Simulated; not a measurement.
# GeO2: results and run times by method

GeO2 has 3 atoms, and is taken here with a charge of +1 and with spin multiplicity 2. A run at the CCSDT(Q)/cc-pVDZ level (55 basis functions) needed 2.3 min, on 1 thread of an Arm Neoverse V1. Every run below took under five minutes.

Neighbour distances: Ge–O 1.74 Å. Single points, computed with an electronic-structure code. Settings: cc-pVDZ (55 functions); unrestricted. Each run used 1 thread of an Arm Neoverse V1.

| Method | Energy (hartree) | Correlation energy (hartree) | Wall time | Notes |
| --- | --- | --- | --- | --- |
| BLYP | −2226.99153 | – | 21 s |  |
| PBE | −2226.46986 | – | 22 s |  |
| r²SCAN | −2226.84212 | – | 34 s | also forces |
| HF | −2224.63925 | – | 7.5 s |  |
| B3LYP | −2226.96089 | – | 12 s |  |
| r²SCAN0 | −2226.79065 | – | 29 s |  |
| ωB97M-V | −2226.76273 | – | 69 s | also forces |
| B2PLYP | −2226.38090 | – | 20 s | 16 frozen orbitals |
| RPA@PBE | −2225.19676 | −0.71626 | 20 s | 16 frozen orbitals |
| CCSDT(Q) | −2225.04274 | −0.40486 | 2.3 min | 16 frozen orbitals |

No ratio to PBE is drawn for the higher levels, because of different settings or searches for a lower state. Some correlated runs don't start from the lowest Hartree–Fock determinant. ⟨S²⟩ of the unrestricted determinant reaches 1.74, against 0.75 for a pure spin state. The T1 diagnostic reaches 0.097, so coupled cluster is less dependable here than usual.

Another geometry was used too. Neighbour distances: Ge–O 1.61 Å. Single points, computed with an electronic-structure code. Settings: unrestricted; no search from other starts; started from an earlier run. Hardware for each run: 4 threads of an Arm Neoverse V2.

| Method | Basis | Energy (hartree) | Correlation energy (hartree) | Wall time | Notes |
| --- | --- | --- | --- | --- | --- |
| PBE-D4 | def2-TZVP (110 functions) | −2226.59947 | – | 2.5 s |  |
| CCSD(T) | def2-TZVPP (110 functions) | −2225.39210 | −0.68803 | 7.0 s | 11 frozen orbitals |

No ratio is drawn from the two times, since the runs differ in settings. ⟨S²⟩ of the unrestricted determinant reaches 1.22, against 0.75 for a pure spin state. The T1 diagnostic reaches 0.060, so coupled cluster is less dependable here than usual.

The CCSDT(Q)/cc-pVDZ run was launched with `dft run in.yaml --threads 1 --pin off --events-out ev --progress --plain --max-ram 2393MiB`.

Times are wall-clock times, each measured once on a host shared with other jobs, which makes it rough. The times of the program are those of a development build of December 2026. Unless noted, its times include a search for a lower state from other starts. Results belong to these settings; their convergence is not shown here.
